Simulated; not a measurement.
# C3H6O2Se: results and run times by method

C3H6O2Se (SMILES C[Se]COC=O) has 12 atoms, and is taken here as neutral and with spin multiplicity 1. A run at the CCSD(T)/def2-SVP level (132 basis functions) needed 23 s, on 4 threads of an Arm Neoverse V1.

Neighbour distances: C–Se 1.94 Å, C–O 1.19 to 1.42 Å, C–H 1.10 to 1.11 Å. Single points, computed with an electronic-structure code. Each one ran with 4 threads of an Arm Neoverse V1.

| Method | Basis | Energy (hartree) | Correlation energy (hartree) | Wall time | Notes |
| --- | --- | --- | --- | --- | --- |
| MP2 | def2-TZVPP (287 functions) | −2668.01166 | −1.24239 | 6.6 s | 14 frozen orbitals |
| CCSD(T) | def2-SVP (132 functions) | −2667.23665 | −1.08218 | 23 s | 14 frozen orbitals |

No cost ratio is given, since the runs differ in settings.

Another geometry was used too. Neighbour distances: C–Se 1.96 to 1.97 Å, C–O 1.19 to 1.41 Å, C–H 1.09 to 1.10 Å. Single point, run with an electronic-structure code. Settings: def2-SVP (132 functions); no search from other starts. r²SCAN-D4 took 1.7 s on 4 threads of an Arm Neoverse V1. Result: energy −2669.27818 hartree.

The CCSD(T)/def2-SVP run was launched with `dft run input.yaml --threads 4 --pin off --max-ram 7830MiB --events-out events.jsonl --progress --plain --runs-dir runs`.

Times are wall-clock times, each measured once on a host shared with other jobs, which makes it rough. The times of the program are those of a development build of December 2026. Unless noted, its times include a search for a lower state from other starts. Results belong to these settings; their convergence is not shown here.
